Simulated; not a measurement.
# What SVWN5 and B3LYP cost for C3H7AuNP

C3H7AuNP (SMILES C[PH](C)->[Au][C]#N) has 13 atoms, and is taken here as neutral and with spin multiplicity 1. A run at the B3LYP/def2-SVP level (141 basis functions) needed 36 s, on 1 thread of an Intel Xeon at 2.7 GHz. Every run below took under a minute.

Neighbour distances include: Au–P 2.28 Å, Au–C 1.95 Å, C–P 1.83 Å, C–N 1.15 Å. Single points with forces, run with an electronic-structure code. Settings: def2-SVP (141 functions); core potential. Each run used 1 thread of an Intel Xeon at 2.7 GHz.
- SVWN5: 22 s; energy −647.17083 hartree, HOMO–LUMO gap 4.95 eV, dipole 10.24 D
- HF: 23 s; energy −647.45102 hartree, HOMO–LUMO gap 12.52 eV, dipole 11.22 D
- B3LYP: 36 s; energy −650.23585 hartree, HOMO–LUMO gap 6.61 eV, dipole 10.36 D
- PBE0: 38 s; energy −649.82689 hartree, HOMO–LUMO gap 7.06 eV, dipole 10.53 D

At the same numerical settings on the same kind of machine, PBE0 took about 1.8 times as long as SVWN5. No ratio to SVWN5 is drawn for B3LYP, since the runs differ in settings.

The B3LYP run was launched with `dft run run.yaml --threads 1 --pin off --max-ram 3480MiB --events-out events.jsonl --progress --plain --runs-dir runs`.

Each time is the wall time of a single run on a host shared with other jobs, which makes it rough. The program was a development build of December 2026, and later builds may differ in speed. Unless noted, its times include a search for a lower state from other starts. Results belong to these settings; their convergence is not shown here.
